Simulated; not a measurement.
The cost of calculations on CClLi2Si

CClLi2Si (SMILES [Li]1[Li]2<-[Cl][C][Si]12) has 5 atoms, and is taken here as neutral and with spin multiplicity 2. A run at the r²SCAN-D4/def2-SVP level (68 basis functions) needed 6.0 s, on 1 thread of an Intel Xeon Platinum 8259CL (Cascade Lake). Every run below took under ten seconds.

Neighbour distances include: C–Cl 1.82 Å, Si–C 1.76 Å, Li–Cl 2.31 Å, Li–Si 2.61 to 2.76 Å. Single points, run with an electronic-structure code. Settings: unrestricted. Each run used 1 thread of an Intel Xeon Platinum 8259CL (Cascade Lake).

Method     Basis                    Energy (hartree)  Wall time  Notes
r²SCAN-D4  def2-SVP (68 functions)  −802.34050        6.0 s      no search from other starts
HF         STO-3G (33 functions)    −792.16108        2.3 s

No cost ratio is given, since the runs differ in settings. ⟨S²⟩ of the unrestricted determinant reaches 2.40, against 0.75 for a pure spin state.

The r²SCAN-D4/def2-SVP run was launched with:
    dft run input.yaml --threads 1 --pin off --max-ram 2610MiB --events-out events.jsonl --progress --plain --runs-dir runs

Times are wall-clock times, each measured once on a host shared with other jobs, which makes it rough. The program was a development build of December 2026, and later builds may differ in speed. Unless noted, its times include a search for a lower state from other starts. Results belong to these settings; their convergence is not shown here.
